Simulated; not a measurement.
What PBE and PBE0 cost for C12H11IO

C12H11IO has 25 atoms, and is taken here with a charge of −1 and with spin multiplicity 2. A run at the PBE0-D4/def2-SVP level (263 basis functions) needed 18 s, on 4 threads of an Arm Neoverse V2, building on an earlier run. Every run below took under a minute.

Neighbour distances: C–I 2.35 Å, C–C 1.40 to 1.41 Å, O–H 0.98 Å, C–H 1.10 to 1.11 Å. No bond of normal length joins HO and C12H10I, which come within 2.13 Å. Single points, computed with an electronic-structure code. Settings: def2-SVP (263 functions); unrestricted; no search from other starts; core potential; started from an earlier run. Each run used 4 threads of an Arm Neoverse V2.

Method   Energy (hartree)  Wall time
PBE-D4   −835.70301        9.0 s
PBE0-D4  −835.75148        18 s

No cost ratio is given, because of a start from an earlier run.

The PBE0-D4 run was launched with:
    dft run in.yaml --threads 4 --pin off --events-out ev --progress --plain --max-ram 6963MiB

Times are wall-clock times, each measured once on a host shared with other jobs, which makes it rough. The program was a development build of December 2026, and later builds may differ in speed. Results belong to these settings; their convergence is not shown here.
